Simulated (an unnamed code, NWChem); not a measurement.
The cost of calculations on SiHICl2

SiHICl2 (SMILES Cl[SiH](Cl)I) has 5 atoms, and is taken here as neutral and with spin multiplicity 1. A run at the CCSD/STO-3G level (55 basis functions) needed 13 s in NWChem, on 1 thread of an AMD EPYC 9R45 (Zen 5).

Neighbour distances: Si–I 2.42 Å, Si–Cl 2.03 Å, Si–H 1.47 Å. Single points, computed with NWChem 7.3.0. Hardware for each run: 1 thread of an AMD EPYC 9R45 (Zen 5).

Method  Basis                    Energy (hartree)  Correlation energy (hartree)  HOMO–LUMO gap (eV)  Dipole (D)  Wall time  Notes
HF      def2-SVP (85 functions)  −1504.92427       –                             13.37               0.99        11 s       core potential; also forces
B3LYP   3-21G (72 functions)     −8094.66298       –                             6.36                1.74        8.1 s      also forces
PBE0    def2-SVP (85 functions)  −1507.53925       –                             7.15                0.81        13 s       core potential; also forces
B2PLYP  def2-SVP (85 functions)  −1507.24188       –                             –                   –           11 s       19 frozen orbitals; core potential
CCSD    STO-3G (55 functions)    −8046.24824       −0.06255                      –                   –           13 s       33 frozen orbitals

No ratio to HF/def2-SVP is drawn for the higher levels, since the runs differ in settings.

Neighbour distances at the start: Si–I 2.36 Å, Si–Cl 2.04 to 2.06 Å, Si–H 1.49 Å. Geometry optimisation, run with the unnamed code. Settings: def2-SVP (85 functions); core potential; PBE-D4. Result: energy −1507.41421 hartree, dipole 0.78 D.

The CCSD/STO-3G run was launched with:
    nwchem work.nw > work.out

Each time is the wall time of a single run on a host shared with other jobs, which makes it rough. The unnamed code was a development build of December 2026. The results hold for the settings shown, and need not be converged.
